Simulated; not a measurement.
How long does CCSD(T) take for C5H5Al?

C5H5Al (SMILES [AlH2][C]#CC1=CC1) has 11 atoms, and is taken here as neutral and with spin multiplicity 1. A run at the CCSD(T)/def2-SVP level (113 basis functions) needed 11 s, on 2 threads of an Arm Neoverse V1.

Neighbour distances: Al–C 1.91 Å, C–C 1.23 to 1.51 Å, Al–H 1.58 Å, C–H 1.09 to 1.10 Å. Single points, computed with an electronic-structure code. Hardware for each run: 2 threads of an Arm Neoverse V1.

Method   Basis                       Energy (hartree)  Correlation energy (hartree)  Wall time  Notes
MP2      def2-TZVPP (267 functions)  −434.94162        −0.84862                      8.4 s      10 frozen orbitals
CCSD(T)  def2-SVP (113 functions)    −434.57530        −0.77732                      11 s       10 frozen orbitals

No cost ratio is given, since the runs differ in settings.

Another geometry was used too. Neighbour distances: Al–C 1.94 Å, C–C 1.23 to 1.52 Å, Al–H 1.55 Å, C–H 1.06 to 1.09 Å. Single point, computed with an electronic-structure code. Settings: def2-SVP (113 functions); no search from other starts. r²SCAN-D4 took 2.0 s on 2 threads of an Arm Neoverse V1. Result: energy −435.44426 hartree.

The CCSD(T)/def2-SVP run was launched with:
    dft run input.yaml --threads 2 --pin off --max-ram 4350MiB --events-out events.jsonl --progress --plain --runs-dir runs

Times are wall-clock times, each measured once on a host shared with other jobs, which makes it rough. The program was a development build of December 2026, and later builds may differ in speed. Unless noted, its times include a search for a lower state from other starts. The results hold for the settings shown, and need not be converged.
